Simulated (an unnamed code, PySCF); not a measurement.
# The cost of calculations on C5H9BClN

C5H9BClN (SMILES C=CC[BH-](Cl)[N+]#CC) has 17 atoms, and is taken here as neutral and with spin multiplicity 1. A run at the CCSD(T)/def2-SVP level (161 basis functions) finished in 78 s in the unnamed code, on 2 threads of an Intel Xeon at 2.7 GHz.

Neighbour distances include: B–Cl 1.87 Å, C–N 1.16 Å, C–C 1.35 to 1.49 Å, B–N 1.55 Å. Single points, computed with the unnamed code. Each one ran with 2 threads of an Intel Xeon at 2.7 GHz.

| Method | Basis | Energy (hartree) | Correlation energy (hartree) | Wall time | Notes |
| --- | --- | --- | --- | --- | --- |
| MP2 | def2-TZVPP (385 functions) | −734.66000 | −1.32551 | 31 s | 12 frozen orbitals |
| CCSD(T) | def2-SVP (161 functions) | −734.06026 | −1.18318 | 78 s | 12 frozen orbitals |

No ratio is drawn from the two times, since the runs differ in settings.

Another geometry was used too. Neighbour distances include: B–Cl 1.86 Å, C–N 1.15 Å, C–C 1.32 to 1.49 Å, B–N 1.48 Å. NMR calculation with field gradients and fields on a grid, run with PySCF 2.14.0 (with in-house routines). Settings: pcSseg-1 (188 functions); density fitting; PBE0. Result: mean C shielding 100.5 ppm, mean H shielding 28.36 ppm, HOMO–LUMO gap 5.58 eV.

Neighbour distances include: B–Cl 1.86 Å, C–N 1.15 Å, C–C 1.32 to 1.49 Å, B–N 1.48 Å. Single point, run with the unnamed code. Settings: def2-SVP (161 functions); no search from other starts. r²SCAN-D4 took 3.3 s on 2 threads of an Intel Xeon at 2.7 GHz. Result: energy −735.21399 hartree.

The CCSD(T)/def2-SVP run was launched with `dft run input.yaml --threads 2 --pin off --max-ram 5220MiB --events-out events.jsonl --progress --plain --runs-dir runs`.

Times are wall-clock times, each measured once on a shared host, where other jobs can slow it. The times of the unnamed code are those of a development build of December 2026. Unless noted, its times include a search for a lower state from other starts. The results hold for the settings shown, and need not be converged.
